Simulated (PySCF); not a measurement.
# COSm at 2 levels of theory: results, times and hardware

COSm has 3 atoms, and is taken here with a charge of +3 and with spin multiplicity 1. A run at the r²SCAN level (61 basis functions) needed 2.0 s in PySCF, on 2 threads of an Arm Neoverse V1, building on an earlier run. Every run below took under ten seconds.

Neighbour distances: Sm–C 2.63 Å, C–O 1.11 Å. Single points with forces, run with PySCF 2.14.0. Settings: Sm lcecp-1-SVP with ECP51, C def2-SVP, O def2-SVP (61 functions); density fitting; 5 f electrons in the core, outside the multiplicity; started from an earlier run. Each one ran with 2 threads of an Arm Neoverse V1.

| Method | Energy (hartree) | HOMO–LUMO gap (eV) | Wall time |
| --- | --- | --- | --- |
| BLYP | −146.51473 | 4.58 | 1.6 s |
| r²SCAN | −146.50399 | 5.62 | 2.0 s |

No cost ratio is given, because of a start from an earlier run.

The r²SCAN run was launched with `OMP_NUM_THREADS=2 python run.py`.

Each time is the wall time of a single run on a host shared with other jobs, which makes it rough. The results hold for the settings shown, and need not be converged.
